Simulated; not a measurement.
# The cost of calculations on CH6AlGaSi

CH6AlGaSi has 10 atoms, and is taken here as neutral and with spin multiplicity 3, which need not be its ground state. A run at the PBE0/def2-TZVPD level (231 basis functions) took 53 s, on 2 threads of an Arm Neoverse V1.

Neighbour distances include: Ga–C 2.07 Å, Si–C 1.87 Å, Al–C 1.93 Å, Si–H 1.50 to 1.52 Å. Single point, computed with an electronic-structure code. Settings: def2-TZVPD (231 functions); unrestricted. PBE0 took 53 s on 2 threads of an Arm Neoverse V1. Result: energy −2497.87009 hartree.

Another geometry was used too. Neighbour distances include: Ga–C 2.18 Å, Si–C 1.91 Å, Al–C 1.97 Å, Si–H 1.47 to 1.50 Å. Single point, run with an electronic-structure code. Settings: def2-SVP (112 functions); unrestricted; no search from other starts. r²SCAN-D4 took 7.8 s on 2 threads of an Arm Neoverse V1. Result: energy −2497.83360 hartree.

The PBE0/def2-TZVPD run was launched with `dft run input.yaml --threads 2 --pin off --max-ram 4350MiB --events-out events.jsonl --progress --plain --runs-dir runs`.

Times are wall-clock times, each measured once on a host shared with other jobs, which makes it rough. The times of the program are those of a development build of December 2026. Unless noted, its times include a search for a lower state from other starts. Results belong to these settings; their convergence is not shown here.
